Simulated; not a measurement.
What PBE and CCSD(T) cost for Mg3S3

Mg3S3 has 6 atoms, and is taken here with a charge of +1 and with spin multiplicity 4, which need not be its ground state. A run at the CCSD(T)/def2-SVP level (108 basis functions) finished in 37 s, on 4 threads of an Arm Neoverse V2, building on an earlier run. Every run below took under a minute.

Neighbour distances: Mg–S 2.34 to 2.63 Å, Mg–Mg 3.00 Å. Single points, computed with an electronic-structure code. Settings: unrestricted; no search from other starts. Each one ran with 4 threads of an Arm Neoverse V2.

Method     Basis                      Energy (hartree)  Correlation energy (hartree)  Wall time  Notes
PBE-D4     def2-TZVP (207 functions)  −1793.87875       –                             4.2 s      started from an earlier run
r²SCAN-D4  def2-TZVP (207 functions)  −1794.59686       –                             12 s       started from an earlier run
HF         STO-3G (54 functions)      −1770.84925       –                             0.45 s
B3LYP-D4   def2-TZVP (207 functions)  −1794.85739       –                             9.5 s      started from an earlier run
LC-ωPBE    def2-TZVP (207 functions)  −1794.12477       –                             14 s       started from an earlier run
PBE0-D4    def2-TZVP (207 functions)  −1794.01158       –                             11 s       started from an earlier run
MP2        def2-TZVP (207 functions)  −1792.40519       −1.01303                      6.5 s      18 frozen orbitals; started from an earlier run
CCSD(T)    def2-SVP (108 functions)   −1791.26584       −0.48963                      37 s       18 frozen orbitals; started from an earlier run

No ratio to PBE-D4/def2-TZVP is drawn for the higher levels, because of different settings or a start from an earlier run.

The CCSD(T)/def2-SVP run was launched with:
    dft run in.yaml --threads 4 --pin off --events-out ev --progress --plain --max-ram 4787MiB

Each time is the wall time of a single run on a shared host, where other jobs can slow it. The times of the program are those of a development build of December 2026. The results hold for the settings shown, and need not be converged.
